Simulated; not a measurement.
# What HF and PBE0 cost for ZrH2SF4

ZrH2SF4 has 8 atoms, and is taken here as neutral and with spin multiplicity 1. A geometry optimisation at the PBE0-D4/def2-SVP level (115 basis functions) finished in 23 s, on 2 threads of an Intel Xeon 6975P-C (Granite Rapids). Every run below took under a minute.

Neighbour distances at the start: Zr–F 1.89 to 1.95 Å, S–H 1.35 to 1.38 Å. No bond of normal length joins ZrF4 and H2S, which come within 2.13 Å. Geometry optimisation, computed with an electronic-structure code. Settings: def2-SVP (115 functions); core potential. PBE0-D4 took 23 s on 2 threads of an Intel Xeon 6975P-C (Granite Rapids). Result: energy −845.20604 hartree, dipole 3.75 D.

Neighbour distances at the start: Zr–F 1.89 to 1.95 Å, S–H 1.34 to 1.37 Å. No bond of normal length joins ZrF4 and H2S, which come within 2.13 Å. Geometry optimisation, computed with an electronic-structure code. Settings: def2-SVP (115 functions); core potential. HF took 46 s on 2 threads of an Arm Neoverse V1. Result: energy −842.88109 hartree, dipole 4.01 D.

The PBE0-D4 run was launched with `dft run input.yaml --threads 2 --pin off --max-ram 3072MiB --backend cpu --events-out ev --progress --plain --runs-dir out`.

Times are wall-clock times, each measured once on a host shared with other jobs, which makes it rough. The times of the program are those of a development build of December 2026. Unless noted, its times include a search for a lower state from other starts. Results belong to these settings; their convergence is not shown here.
